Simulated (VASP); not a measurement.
# Timings for AlH6O4I: PBE and r²SCAN

The system is a periodic cell of composition AlH6O4I. A run at the r²SCAN level (24 atoms, 4×4×6 k mesh) needed 12 min in VASP, on one NVIDIA H100 GPU and 1 MPI rank on an AMD EPYC 7R13 (Zen 3).

Cell: 24 atoms, space group C2/c, edges of 8.514, 8.514 and 5.270 Å, angles of 108°, 108° and 111.2°, 12.41 Å³ per atom. Single points with forces, stress and field gradients, computed with VASP 6.6.1. Settings: plane waves to 520 eV with PAW (Al, H, I, O); no spin polarisation.
- PBE (3×3×4 mesh): 6.2 min with 1 MPI rank on an Intel Xeon Platinum 8375C (Ice Lake); gap 4.26 eV, pressure 0.0 GPa, largest force 0.192 eV/Å
- r²SCAN (4×4×6 mesh): 12 min on one NVIDIA H100 GPU and 1 MPI rank on an AMD EPYC 7R13 (Zen 3); gap 4.80 eV, pressure −2.6 GPa, largest force 0.555 eV/Å

No cost ratio is given, since the runs differ in hardware and settings. The time of r²SCAN includes a first step with PBE, which took 3.6 min. A busy host probably lengthened the run of r²SCAN.

Each step of the r²SCAN run was launched with `mpirun -np 1 vasp_std > vasp.out`.

Each time is the wall time of a single run on a shared host, where other jobs can slow it. Other jobs may have used the GPU too. Gaps are read on the k mesh, which can miss the band edges. The results hold for the settings shown, and need not be converged.
